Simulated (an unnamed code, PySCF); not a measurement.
# The cost of calculations on HS

HS (SMILES [SH+]) has 2 atoms, and is taken here with a charge of +1 and with spin multiplicity 3, which need not be its ground state.

Neighbour distances at the start: S–H 1.37 Å. Geometry optimisations, run with the unnamed code. Settings: unrestricted.

| Method | Basis | Energy (hartree) | Correlation energy (hartree) | Wall time | Hardware | Notes |
| --- | --- | --- | --- | --- | --- | --- |
| PBE-D4 | def2-TZVPP (56 functions) | −398.19772 | – | 5.6 s | 1 thread, Intel Xeon at 2.5 GHz (Skylake/Cascade Lake) |  |
| r²SCAN-D4 | def2-TZVPP (56 functions) | −398.34434 | – | 8.6 s | 1 thread, Intel Xeon at 2.5 GHz (Skylake/Cascade Lake) |  |
| B3LYP-D4 | def2-TZVPP (56 functions) | −398.39104 | – | 5.2 s | 1 thread, Intel Xeon at 2.5 GHz (Skylake/Cascade Lake) |  |
| B2PLYP | def2-TZVPP (56 functions) | −398.24857 | – | 14 s | 1 thread, Intel Xeon at 2.5 GHz (Skylake/Cascade Lake) | 5 frozen orbitals |
| MP2 | def2-TZVPP (56 functions) | −397.87732 | −0.11524 | 9.2 s | 1 thread, Intel Xeon at 2.5 GHz (Skylake/Cascade Lake) | 5 frozen orbitals |
| CCSD(T) | cc-pV(T+d)Z | −397.91448 | −0.14526 | 13 s | 2 threads, Intel Xeon at 2.5 GHz (Skylake/Cascade Lake) | 5 frozen orbitals |

No ratio to PBE-D4/def2-TZVPP is drawn for the higher levels, because of different hardware or settings or possibly different numbers of steps.

Another geometry was used too. Neighbour distances: S–H 1.38 Å. Single points, run with PySCF 2.14.0 (with in-house routines). Settings: unrestricted.

| Method | Basis | Energy (hartree) | Correlation energy (hartree) | Notes |
| --- | --- | --- | --- | --- |
| HF | ma-def2-TZVP (47 functions) | −397.76144 | – | density fitting |
| PBE0-D3(BJ) | pcseg-2 (48 functions) | −398.23927 | – | density fitting |
| MP2 | ma-def2-TZVP (47 functions) | −397.87199 | −0.11054 | 5 frozen orbitals |
| CCSD(T) | ma-def2-TZVP (47 functions) | −397.90250 | −0.14105 | 5 frozen orbitals |

No ratio to HF/ma-def2-TZVP is drawn for PBE0-D3(BJ)/pcseg-2, MP2/ma-def2-TZVP or CCSD(T)/ma-def2-TZVP, since the runs differ in hardware or settings. MP2/ma-def2-TZVP gives 78 % of the correlation energy of CCSD(T)/ma-def2-TZVP.

The CCSD(T)/cc-pV(T+d)Z run was launched with `dft run input.yaml --threads 2 --pin off --max-ram 5120MiB --backend cpu --events-out ev --progress --plain --runs-dir out`.

Times are wall-clock times, each measured once on a host shared with other jobs, which makes it rough. The unnamed code was a development build of December 2026, and later builds may differ in speed. Unless noted, its times include a search for a lower state from other starts. The results hold for the settings shown, and need not be converged.
